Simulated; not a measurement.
# Si32C31O at 2 levels of theory: results, times and hardware

The system is a supercell of composition Si32C31O. A run at the HSE06 level (64 atoms, 1×1×1 shifted k mesh) needed 1.7 min, on 7 threads of an Arm Neoverse V2. Every run below took under five minutes.

Cell: 64 atoms, edges of 8.714 Å, angles of 90°, 10.34 Å³ per atom. Single point with forces, populations and analysis of states, computed with an electronic-structure code. Settings: plane waves to 420 eV with PAW; a 1×1×1 shifted k mesh; no spin polarisation; symmetry off. HSE06 took 1.7 min on 7 threads of an Arm Neoverse V2. Result: gap 0.97 eV, largest force 0.091 eV/Å.

At one k point in this cell, the results of HSE06 may be off.

Starting cell: 64 atoms, edges of 8.714 Å, angles of 90°, 10.34 Å³ per atom. Its atoms' positions may differ from those above. Relaxation of the atoms, run with an electronic-structure code. Further output: populations. Settings: plane waves to 420 eV with PAW; a 1×1×1 shifted k mesh; no spin polarisation; symmetry off. PBEsol took 22 s on 7 threads of an Arm Neoverse V2. Result: gap 0.61 eV.

Times are wall-clock times, each measured once on a host shared with other jobs, which makes it rough. The program was a development build of December 2026, and later builds may differ in speed. Gaps lie between the cell's highest filled and lowest empty level on the k mesh. The 1×1×1 mesh is coarse, and a denser one would cost more. The results hold for the settings shown, and need not be converged.
